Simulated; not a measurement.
Timings for C3H9O4P: PBE, CCSD(T) and more

C3H9O4P has 17 atoms, and is taken here with a charge of −1 and with spin multiplicity 2. A run at the CCSD(T)/def2-SVP level (161 basis functions) finished in 2.9 min, on 8 threads of an Arm Neoverse V2. Every run below took under five minutes.

Neighbour distances: P–O 1.51 to 1.84 Å, C–O 1.39 to 1.40 Å, C–H 1.11 to 1.12 Å. Single points, run with an electronic-structure code. Settings: def2-SVP (161 functions); unrestricted. Each run used 8 threads of an Arm Neoverse V2.

Method   Energy (hartree)  Correlation energy (hartree)  Wall time  Notes
PBE      −760.94471        –                             1.9 s
SVWN5    −757.08404        –                             1.0 s
r²SCAN   −761.33330        –                             4.2 s
HF       −758.58192        –                             1.4 s
B3LYP    −761.59186        –                             2.6 s
PBE0-D4  −760.99837        –                             2.5 s
ωB97M-V  −761.39133        –                             9.3 s
B2PLYP   −761.03211        –                             3.9 s      12 frozen orbitals
MP2      −759.87592        −1.29400                      1.9 s      12 frozen orbitals
RPA@PBE  −760.52698        −2.03970                      3.6 s      12 frozen orbitals
CCSD(T)  −759.97651        −1.39459                      2.9 min    12 frozen orbitals

No ratio to PBE is drawn for the higher levels, because of different settings or searches for a lower state. MP2 gives 93 % of the correlation energy of CCSD(T).

The CCSD(T) run was launched with:
    dft run job.yaml --threads 8 --pin off --max-ram 17400MiB --events-out events.jsonl --progress --plain --runs-dir runs

Each time is the wall time of a single run on a host shared with other jobs, which makes it rough. The program was a development build of December 2026, and later builds may differ in speed. Unless noted, its times include a search for a lower state from other starts. The results hold for the settings shown, and need not be converged.
